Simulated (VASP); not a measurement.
# Timings for MoAlSi: PBE and r²SCAN

The system is a crystal of composition MoAlSi. A run at the r²SCAN level (6 atoms, 8×8×8 k mesh) finished in 11 min in VASP, with 1 MPI rank on an AMD EPYC (Zen 5).

Starting cell: 6 atoms, space group Cmcm, edges of 3.455, 7.714 and 3.341 Å, angles of 90°, 90° and 77.1°, 14.46 Å³ per atom. Relaxation of cell and atoms, computed with VASP 6.6.1. Further output: populations. Settings: plane waves to 500 eV with PAW (Al, Mo_sv, Si); a 5×5×5 k mesh; noncollinear spin. PBE+SOC took 32 min with 1 MPI rank on an AMD EPYC (Zen 5). Result: relaxed volume 14.70 Å³/atom.

Another cell: 6 atoms, space group Cmcm, edges of 3.406, 7.606 and 3.295 Å, angles of 90°, 90° and 77.1°, 13.86 Å³ per atom. Single point with forces and stress, computed with VASP 6.6.1. Settings: plane waves to 550 eV with PAW (Al, Mo_sv, Si); an 8×8×8 k mesh; no spin polarisation. r²SCAN took 11 min with 1 MPI rank on an AMD EPYC (Zen 5). Result: no gap, pressure 25.4 GPa, largest force 8.100 eV/Å.

The forces show that the atoms are well away from equilibrium. The time of r²SCAN includes a first step with PBE, which took 2.8 min.

Each step of the r²SCAN run was launched with `mpirun -np 1 vasp_std > vasp.out`.

Each time is the wall time of a single run on a host shared with other jobs, which makes it rough. The results hold for the settings shown, and need not be converged.
